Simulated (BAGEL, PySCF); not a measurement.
# The cost of calculations on MnO4

MnO4 has 5 atoms, and is taken here with a charge of −2 and with spin multiplicity 2. A run at the PBE0-D3(BJ)/ma-def2-SVP level (107 basis functions) needed 16 s in PySCF, on 1 thread of an AMD EPYC 9R14 (Zen 4). Every run below took under a minute.

Neighbour distances: Mn–O 1.61 to 1.62 Å. Single point, computed with PySCF 2.14.0 (with in-house routines). Settings: ma-def2-SVP (107 functions); unrestricted; density fitting; continuum solvent, tetrahydrofuran. PBE0-D3(BJ) took 16 s on 1 thread of an AMD EPYC 9R14 (Zen 4). Result: energy −1451.20396 hartree.

Another geometry was used too. Neighbour distances: Mn–O 1.69 to 1.70 Å. Single point, run with BAGEL 1.2.2. Settings: 6-31G* (90 functions); restricted open-shell; density fitting with qzvpp-jkfit. HF took 20 s on 1 thread of an Arm Neoverse V2. Result: energy −1448.56601 hartree.

Each time is the wall time of a single run on a shared host, where other jobs can slow it. The results hold for the settings shown, and need not be converged.
